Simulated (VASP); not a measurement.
# The cost of calculations on NpB2

The system is a crystal of composition NpB2. A run at the r²SCAN level (3 atoms, 3×3×2 k mesh) finished in 94 s in VASP, with 1 MPI rank on an Intel Xeon Platinum 8488C (Sapphire Rapids).

Cell: 3 atoms, space group P6/mmm, edges of 3.165, 3.165 and 3.975 Å, angles of 90°, 90° and 120°, 11.49 Å³ per atom. Single point with forces, stress and populations, computed with VASP 6.6.1. Settings: plane waves to 500 eV with PAW (B, Np); an 18×18×10 k mesh; spin-polarised. PBE took 6.2 min with 1 MPI rank on an Intel Xeon Platinum 8375C (Ice Lake). Result: no gap, pressure −6.0 GPa, net moment 2.47 μB.

Cell: 3 atoms, space group P6/mmm, edges of 3.165, 3.165 and 3.975 Å, angles of 90°, 90° and 120°, 11.49 Å³ per atom. Single point with forces, stress, populations and fields on a grid, computed with VASP 6.6.1. Settings: plane waves to 800 eV with PAW (B, Np); a 3×3×2 k mesh; spin-polarised. r²SCAN took 94 s with 1 MPI rank on an Intel Xeon Platinum 8488C (Sapphire Rapids). Result: no gap, pressure 1.3 GPa, largest force 0.026 eV/Å, net moment 3.28 μB.

The time of r²SCAN includes a first step with PBE, which took 27 s.

Each step of the r²SCAN run was launched with `mpirun -np 1 vasp_std > vasp.out`.

Times are wall-clock times, each measured once on a shared host, where other jobs can slow it. The 3×3×2 mesh is coarse, and a denser one would cost more. Some runs may not have reached the lowest state. Results belong to these settings; their convergence is not shown here.
